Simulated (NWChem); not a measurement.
# C3H4Cl at 2 levels of theory: results, times and hardware

C3H4Cl (SMILES C=C[CH]Cl) has 8 atoms, and is taken here as neutral and with spin multiplicity 2. A run at the B3LYP/6-31G* level (72 basis functions) took 80 s in NWChem, on 1 thread of an AMD EPYC 7R43 (Zen 3). Every run below took under five minutes.

Neighbour distances: C–Cl 1.70 Å, C–C 1.36 to 1.38 Å, C–H 1.07 to 1.08 Å. Single points with forces, run with NWChem 7.3.0. Settings: unrestricted. Hardware for each run: 1 thread of an AMD EPYC 7R43 (Zen 3).
- HF (3-21G, 48 functions): 6.0 s; energy −572.53071 hartree, dipole 1.93 D
- B3LYP (6-31G*, 72 functions; Cartesian functions): 80 s; energy −576.85851 hartree, dipole 1.33 D

No cost ratio is given, since the runs differ in settings. ⟨S²⟩ of the unrestricted determinant reaches 0.96, against 0.75 for a pure spin state.

The B3LYP/6-31G* run was launched with `nwchem nw.nw > nw.out`.

Times are wall-clock times, each measured once on a host shared with other jobs, which makes it rough. Results belong to these settings; their convergence is not shown here.
